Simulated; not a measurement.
# What PBE and CCSD(T) cost for C3H9Ga

C3H9Ga has 13 atoms, and is taken here with a charge of +1 and with spin multiplicity 2. A run at the CCSD(T)/def2-SVP level (119 basis functions) needed 6.6 s, on 8 threads of an AMD EPYC 9R45 (Zen 5). Every run below took under ten seconds.

Neighbour distances: Ga–C 1.92 to 2.06 Å, C–H 1.10 Å. Single points, computed with an electronic-structure code. Settings: def2-SVP (119 functions); unrestricted. Each one ran with 8 threads of an AMD EPYC 9R45 (Zen 5).

| Method | Energy (hartree) | Correlation energy (hartree) | Wall time | Notes |
| --- | --- | --- | --- | --- |
| BLYP | −2043.92379 | – | 0.52 s |  |
| PBE | −2043.46928 | – | 0.52 s |  |
| r²SCAN | −2043.85427 | – | 0.98 s |  |
| HF | −2041.46311 | – | 0.68 s |  |
| B3LYP | −2043.99375 | – | 0.64 s |  |
| PBE0-D4 | −2043.54119 | – | 0.66 s |  |
| ωB97M-V | −2043.73823 | – | 1.9 s |  |
| B2PLYP | −2043.41351 | – | 0.78 s | 12 frozen orbitals |
| MP2 | −2042.09410 | −0.63099 | 0.60 s | 12 frozen orbitals |
| RPA@PBE | −2042.46962 | −1.05430 | 1.4 s | 12 frozen orbitals |
| CCSD(T) | −2042.16234 | −0.69922 | 6.6 s | 12 frozen orbitals |

No ratio to PBE is drawn for the higher levels, because of different settings or searches for a lower state. MP2 gives 90 % of the correlation energy of CCSD(T).

The CCSD(T) run was launched with `dft run input.yaml --threads 8 --pin off --max-ram 17400MiB --events-out events.jsonl --progress --plain --runs-dir runs`.

Each time is the wall time of a single run on a shared host, where other jobs can slow it. The times of the program are those of a development build of December 2026. Unless noted, its times include a search for a lower state from other starts. The results hold for the settings shown, and need not be converged.
